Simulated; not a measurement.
How long does CCSD(T) take for Sr4?

Sr4 has 4 atoms, and is taken here with a charge of +1 and with spin multiplicity 4, which need not be its ground state. A run at the CCSD(T)/def2-TZVP level (132 basis functions) took 2.4 min, on 4 threads of an Arm Neoverse V1, building on an earlier run. Every run below took under five minutes.

Neighbour distances: Sr–Sr 3.77 to 4.14 Å. Single points, run with an electronic-structure code. Settings: def2-TZVP (132 functions); unrestricted; no search from other starts; core potential; started from an earlier run. Each one ran with 4 threads of an Arm Neoverse V1.

Method    Energy (hartree)  Correlation energy (hartree)  Wall time  Notes
BLYP      −122.47378        –                             8.0 s
PBE       −122.62089        –                             3.4 s
r²SCAN    −122.65536        –                             20 s
B3LYP     −122.65341        –                             4.6 s
PBE0      −122.59034        –                             6.0 s
r²SCANh   −122.62486        –                             22 s
PBE-QIDH  −122.36561        –                             8.5 s      no frozen orbitals
RPA@PBE   −122.22224        −1.02614                      4.9 s      no frozen orbitals
CCSD(T)   −121.94171        −0.70629                      2.4 min    no frozen orbitals

No ratio to PBE is drawn for the higher levels, because of different settings or a start from an earlier run. ⟨S²⟩ of the unrestricted determinant reaches 4.33, against 3.75 for a pure spin state. The T1 diagnostic reaches 0.059, so coupled cluster is less dependable here than usual.

The CCSD(T) run was launched with:
    dft run in.yaml --threads 4 --pin off --events-out ev --progress --plain --max-ram 3916MiB

Times are wall-clock times, each measured once on a shared host, where other jobs can slow it. The program was a development build of December 2026, and later builds may differ in speed. The results hold for the settings shown, and need not be converged.
